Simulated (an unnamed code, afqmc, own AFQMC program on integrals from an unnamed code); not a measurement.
# How long does AFQMC/CISD take for ScNH2F2?

ScNH2F2 has 6 atoms, and is taken here as neutral and with spin multiplicity 1. A run at the AFQMC/CISD/def2-TZVP level (150 basis functions) needed 5.8 min in afqmc, on one NVIDIA H100 GPU and 2 threads of an AMD EPYC 7R13 (Zen 3), building on an earlier run.

Neighbour distances: Sc–F 1.83 Å, Sc–N 1.96 Å, N–H 1.02 Å. Single points, computed with the unnamed code.

| Method | Basis | Energy (hartree) | Correlation energy (hartree) | Hardware | Notes |
| --- | --- | --- | --- | --- | --- |
| PBE | def2-TZVP (150 functions) | −1016.20624 | – | 1 thread, AMD EPYC 7R13 (Zen 3) | unrestricted |
| r²SCAN | def2-TZVP (150 functions) | −1016.53540 | – | 1 thread, AMD EPYC 7R13 (Zen 3) | unrestricted |
| HF | def2-TZVP (150 functions) | −1014.58649 | – | 1 × NVIDIA H100 + 1 thread, AMD EPYC 7R13 (Zen 3) | unrestricted |
| B3LYP | def2-TZVP (150 functions) | −1016.69943 | – | 1 thread, AMD EPYC 7R13 (Zen 3) | unrestricted |
| PBE0 | def2-TZVP (150 functions) | −1016.23021 | – | 1 thread, AMD EPYC 7R13 (Zen 3) | unrestricted |
| ωB97M-V | def2-TZVP (150 functions) | −1016.55999 | – | 1 thread, AMD EPYC 7R13 (Zen 3) | unrestricted |
| B2PLYP | def2-TZVP (150 functions) | −1016.30121 | – | 1 thread, AMD EPYC 7R13 (Zen 3) | 12 frozen orbitals; unrestricted |
| CCSD(T) | def2-TZVPP (185 functions) | −1015.43086 | −0.83879 | 1 × NVIDIA H100 + 1 thread, AMD EPYC 7R13 (Zen 3) | 12 frozen orbitals |
| CCSD(T) | def2-QZVPP (324 functions) | −1015.52143 | −0.90370 | 1 × NVIDIA H100 + 1 thread, AMD EPYC 7R13 (Zen 3) | 12 frozen orbitals |

No ratio to PBE/def2-TZVP is drawn for the higher levels, because of different hardware or settings or searches for a lower state.

The geometry is the same as above. Single point, computed with afqmc (an in-house AFQMC program). Settings: def2-TZVP (150 functions); 24 correlated electrons; integrals made beforehand. AFQMC/CISD (phaseless, with the CISD trial state; statistical error 0.61 millihartree; time includes a release of the constraint) took 5.8 min on one NVIDIA H100 GPU and 2 threads of an AMD EPYC 7R13 (Zen 3). Result: energy −1015.41650 hartree.

The AFQMC/CISD/def2-TZVP run was launched with `afqmc ham --method phaseless --trial cisd --walkers 1100 --populations 20 --least-time 60 --time-step 0.005 --steps-per-block 50 --equilibration-blocks 40 --max-blocks 4000 --target-error 0.0003 --factor-cut 1e-05 --seed 6854 --release-times 0.24,0.48,0.8,1.2 --release-step 0.04 --release-every 5 --taylor-order 6`.

Each time is the wall time of a single run on a host shared with other jobs, which makes it rough. Other jobs may have used the GPU too. Results belong to these settings; their convergence is not shown here.
